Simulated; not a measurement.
# C2H3Mg: results and run times by method

C2H3Mg has 6 atoms, and is taken here with a charge of +1 and with spin multiplicity 1. A run at the r²SCAN-D4/def2-SVP level (61 basis functions) finished in 1.3 s, on 1 thread of an Arm Neoverse V1. Every run below took under ten seconds.

Neighbour distances: Mg–C 1.99 Å, C–C 1.20 Å, Mg–H 2.06 Å, C–H 1.06 Å. No bond of normal length joins C2H2Mg and H, which come within 0.89 Å. Single points, run with an electronic-structure code. Each run used 1 thread of an Arm Neoverse V1.
- r²SCAN-D4 (def2-SVP, 61 functions; no search from other starts): 1.3 s; energy −277.48854 hartree
- HF (STO-3G, 22 functions): 0.10 s; energy −273.36894 hartree

No cost ratio is given, since the runs differ in settings.

The r²SCAN-D4/def2-SVP run was launched with `dft run input.yaml --threads 1 --pin off --max-ram 2610MiB --events-out events.jsonl --progress --plain --runs-dir runs`.

Each time is the wall time of a single run on a host shared with other jobs, which makes it rough. The program was a development build of December 2026, and later builds may differ in speed. Unless noted, its times include a search for a lower state from other starts. The results hold for the settings shown, and need not be converged.
